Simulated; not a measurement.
# CH4B2F at 6 levels of theory: results, times and hardware

CH4B2F has 8 atoms, and is taken here with a charge of +1 and with spin multiplicity 1. A run at the CCSD(T)/def2-TZVPP level (180 basis functions) needed 42 s, on 2 threads of an Arm Neoverse V1. Every run below took under a minute.

Neighbour distances include: B–F 1.58 Å, B–C 1.40 to 1.45 Å, F–H 0.94 Å, C–H 1.09 Å. Single points, run with an electronic-structure code. Settings: def2-TZVPP (180 functions). Hardware for each run: 2 threads of an Arm Neoverse V1.

| Method | Energy (hartree) | Correlation energy (hartree) | HOMO–LUMO gap (eV) | Wall time | Notes |
| --- | --- | --- | --- | --- | --- |
| PBE-D4 | −189.54037 | – | – | 1.8 s |  |
| r²SCAN-D4 | −189.67467 | – | – | 3.3 s |  |
| B3LYP-D4 | −189.79773 | – | – | 2.6 s |  |
| PBE0-D4 | −189.55853 | – | 6.34 | 2.3 s |  |
| ωB97M-V | −189.70656 | – | – | 7.5 s |  |
| CCSD(T) | −189.39998 | −0.63939 | – | 42 s | 4 frozen orbitals |

On like hardware and at like settings, r²SCAN-D4 took about 1.8 times as long as PBE-D4, ωB97M-V about 4.2 times and CCSD(T) about 23 times.

The CCSD(T) run was launched with `dft run in.yaml --threads 2 --pin off --events-out ev --progress --plain --max-ram 4352MiB`.

Each time is the wall time of a single run on a shared host, where other jobs can slow it. The times of the program are those of a development build of December 2026. Unless noted, its times include a search for a lower state from other starts. The results hold for the settings shown, and need not be converged.
